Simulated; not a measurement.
# CdInSBr at 2 levels of theory: results, times and hardware

The system is a crystal of composition CdInSBr. A run at the r²SCAN level (4 atoms, 12×12×4 k mesh) needed 30 s, on 1 thread of an Intel Xeon Platinum 8488C (Sapphire Rapids). Every run below took under five minutes.

Cell: 4 atoms, space group P3m1, edges of 3.980, 3.980 and 9.058 Å, angles of 90°, 90° and 120°, 31.06 Å³ per atom. Single points with forces and stress, run with an electronic-structure code. Settings: a 12×12×4 k mesh; no spin polarisation. Hardware for each run: 1 thread of an Intel Xeon Platinum 8488C (Sapphire Rapids).
- PBE (plane waves to 420 eV with PAW; also bands on a path, DOS, Bader charges, populations and fields on a grid): 96 s; gap 1.58 eV, pressure 0.0 GPa, largest force 0.005 eV/Å
- r²SCAN (plane waves to 500 eV with PAW): 30 s; gap 1.85 eV, pressure −1.1 GPa, largest force 0.153 eV/Å

No cost ratio is given, since the runs differ in settings.

The r²SCAN run was launched with `dft run input.yaml --threads 1 --pin off --max-ram 2560MiB --backend cpu --events-out ev --progress --plain --runs-dir out`.

Each time is the wall time of a single run on a shared host, where other jobs can slow it. The program was a development build of December 2026, and later builds may differ in speed. Gaps are read on the k mesh, which can miss the band edges. The results hold for the settings shown, and need not be converged.
